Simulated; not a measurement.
What BLYP and CCSD(T) cost for B2SiH5F

B2SiH5F (SMILES FBB[SiH3]) has 9 atoms, and is taken here as neutral and with spin multiplicity 1. A run at the CCSD(T)/def2-TZVPP level (205 basis functions) needed 70 s, on 2 threads of an Arm Neoverse V1. Every run below took under five minutes.

Neighbour distances include: B–Si 2.01 Å, B–F 1.33 Å, B–B 1.66 Å, Si–H 1.49 Å. Single points, run with an electronic-structure code. Hardware for each run: 2 threads of an Arm Neoverse V1.

Method     Basis                       Energy (hartree)  Correlation energy (hartree)  HOMO–LUMO gap (eV)  Dipole (D)  Wall time  Notes
BLYP-D4    def2-TZVPP (205 functions)  −442.07043        –                             3.16                –           2.4 s
revPBE-D4  def2-TZVPP (205 functions)  −442.00601        –                             3.12                –           2.2 s
B97M-V     def2-TZVPP (205 functions)  −442.01672        –                             3.64                –           11 s
r²SCAN-D4  def2-TZVPP (205 functions)  −441.99524        –                             3.62                0.88        4.7 s      also forces
HSE06-D4   def2-TZVPP (205 functions)  −441.79451        –                             4.56                –           3.0 s
LC-ωPBE    def2-TZVPP (205 functions)  −441.91211        –                             10.42               –           2.9 s
PBE0-D4    def2-TZVPP (205 functions)  −441.80978        –                             5.35                –           2.9 s
B2PLYP     def2-TZVPP (205 functions)  −441.87140        –                             –                   –           5.5 s      8 frozen orbitals
MP2        def2-QZVPP (391 functions)  −441.35472        −0.61187                      –                   –           20 s       8 frozen orbitals
RPA@PBE    def2-TZVPP (205 functions)  −441.67909        −1.00361                      –                   –           5.5 s      8 frozen orbitals
CCSD(T)    def2-TZVPP (205 functions)  −441.36142        −0.63437                      –                   –           70 s       8 frozen orbitals

On like hardware and at like settings, B2PLYP/def2-TZVPP took about 2.3 times as long as BLYP-D4/def2-TZVPP, RPA@PBE/def2-TZVPP about 2.3 times and CCSD(T)/def2-TZVPP about 29 times. No ratio to BLYP-D4/def2-TZVPP is drawn for r²SCAN-D4/def2-TZVPP or MP2/def2-QZVPP, since the runs differ in settings.

The CCSD(T)/def2-TZVPP run was launched with:
    dft run in.yaml --threads 2 --pin off --events-out ev --progress --plain --max-ram 4352MiB

Each time is the wall time of a single run on a host shared with other jobs, which makes it rough. The program was a development build of December 2026, and later builds may differ in speed. Unless noted, its times include a search for a lower state from other starts. The results hold for the settings shown, and need not be converged.
